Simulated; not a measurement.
CH8ClNSi: results and run times by method

CH8ClNSi has 12 atoms, and is taken here as neutral and with spin multiplicity 1. A run at the CCSD(T)/def2-TZVPP level (258 basis functions) took 2.3 min, on 4 threads of an Arm Neoverse V1. Every run below took under five minutes.

Neighbour distances include: Si–Cl 2.36 Å, Si–N 1.96 Å, Si–C 1.87 Å, Si–H 1.48 to 1.53 Å. The geometry need not be a minimum. Single points, computed with an electronic-structure code. Hardware for each run: 4 threads of an Arm Neoverse V1.

Method     Basis                       Energy (hartree)  Correlation energy (hartree)  HOMO–LUMO gap (eV)  Wall time  Notes
LDA        def2-TZVPP (258 functions)  −843.94307        –                             –                   1.2 s
PBE-D4     def2-TZVPP (258 functions)  −847.00053        –                             –                   2.1 s
B97M-V     def2-TZVPP (258 functions)  −847.26596        –                             –                   9.0 s
r²SCAN-D4  def2-TZVPP (258 functions)  −847.35339        –                             –                   4.2 s
HF         STO-3G (36 functions)       −835.98529        –                             –                   0.10 s
B3LYP-D4   def2-TZVPP (258 functions)  −847.52439        –                             –                   3.0 s
PBE0-D4    def2-TZVPP (258 functions)  −847.08227        –                             6.86                3.9 s
ωB97M-V    def2-TZVPP (258 functions)  −847.36098        –                             –                   10 s
B2PLYP     def2-TZVPP (258 functions)  −847.12467        –                             –                   6.0 s      12 frozen orbitals
MP2        def2-QZVPP (494 functions)  −846.33212        −0.80496                      –                   34 s       12 frozen orbitals
RPA@PBE    def2-TZVPP (258 functions)  −846.72416        −1.27391                      –                   6.5 s      12 frozen orbitals
CCSD(T)    def2-TZVPP (258 functions)  −846.33286        −0.83265                      –                   2.3 min    12 frozen orbitals

With matching settings and hardware, B2PLYP/def2-TZVPP took about 2.9 times as long as PBE-D4/def2-TZVPP, RPA@PBE/def2-TZVPP about 3.2 times and CCSD(T)/def2-TZVPP about 68 times. No ratio to PBE-D4/def2-TZVPP is drawn for MP2/def2-QZVPP, since the runs differ in settings.

The CCSD(T)/def2-TZVPP run was launched with:
    dft run in.yaml --threads 4 --pin off --events-out ev --progress --plain --max-ram 9574MiB

Times are wall-clock times, each measured once on a host shared with other jobs, which makes it rough. The program was a development build of December 2026, and later builds may differ in speed. Unless noted, its times include a search for a lower state from other starts. The results hold for the settings shown, and need not be converged.
